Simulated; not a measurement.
# How long does r²SCAN take for CsMgBr3?

The system is a crystal of composition CsMgBr3. A relaxation of cell and atoms at the r²SCAN+rVV10 level (10 atoms, 4×4×4 k mesh) took 2.6 min, on 4 threads of an Arm Neoverse V1.

Starting cell: 10 atoms, space group R-3, edges of 8.813 Å, angles of 48.8°, 35.51 Å³ per atom. Relaxation of cell and atoms, computed with an electronic-structure code. Settings: plane waves to 500 eV with PAW; a 4×4×4 k mesh; no spin polarisation. r²SCAN+rVV10 took 2.6 min on 4 threads of an Arm Neoverse V1. Result: relaxed volume 35.66 Å³/atom, gap 4.81 eV.

Starting cell: 10 atoms, space group R-3, edges of 8.230 Å, angles of 53°, 32.98 Å³ per atom. Relaxation of cell and atoms, computed with an electronic-structure code. Settings: plane waves to 420 eV with PAW; a 4×4×4 k mesh; no spin polarisation. PBEsol took 30 s on 4 threads of an Arm Neoverse V1. Result: relaxed volume 35.51 Å³/atom, gap 4.09 eV.

The r²SCAN+rVV10 run was launched with `dft run input.yaml --threads 4 --pin off --max-ram 4608MiB --backend cpu --events-out ev --progress --plain --runs-dir out`.

Times are wall-clock times, each measured once on a shared host, where other jobs can slow it. The program was a development build of December 2026, and later builds may differ in speed. Gaps are read on the k mesh, which can miss the band edges. The results hold for the settings shown, and need not be converged.
